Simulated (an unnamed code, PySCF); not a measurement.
# C5H12P at 3 levels of theory: results, times and hardware

C5H12P (SMILES CC1C(C)[PH+]1C) has 18 atoms, and is taken here with a charge of +1 and with spin multiplicity 1.

Neighbour distances: C–P 1.81 Å, C–C 1.51 to 1.54 Å, P–H 1.37 Å, C–H 1.09 Å. Single points, computed with the unnamed code. Hardware for each run: 4 threads of an Arm Neoverse V2.

| Method | Basis | Energy (hartree) | Wall time | Notes |
| --- | --- | --- | --- | --- |
| r²SCAN-D4 | def2-SVP (148 functions) | −538.43549 | 1.6 s | no search from other starts |
| HF | STO-3G (46 functions) | −530.76167 | 0.16 s |  |

No cost ratio is given, since the runs differ in settings.

Neighbour distances: C–P 1.81 Å, C–C 1.51 to 1.54 Å, P–H 1.37 Å, C–H 1.09 Å. NMR calculation with field gradients and fields on a grid, computed with PySCF 2.14.0 (with in-house routines). Settings: pcSseg-1 (169 functions); density fitting; PBE0. Result: mean C shielding 169.4 ppm, mean H shielding 29.47 ppm, HOMO–LUMO gap 8.21 eV.

The r²SCAN-D4/def2-SVP run was launched with `dft run input.yaml --threads 4 --pin off --max-ram 7830MiB --events-out events.jsonl --progress --plain --runs-dir runs`.

Times are wall-clock times, each measured once on a shared host, where other jobs can slow it. The unnamed code was a development build of December 2026, and later builds may differ in speed. Unless noted, its times include a search for a lower state from other starts. Results belong to these settings; their convergence is not shown here.
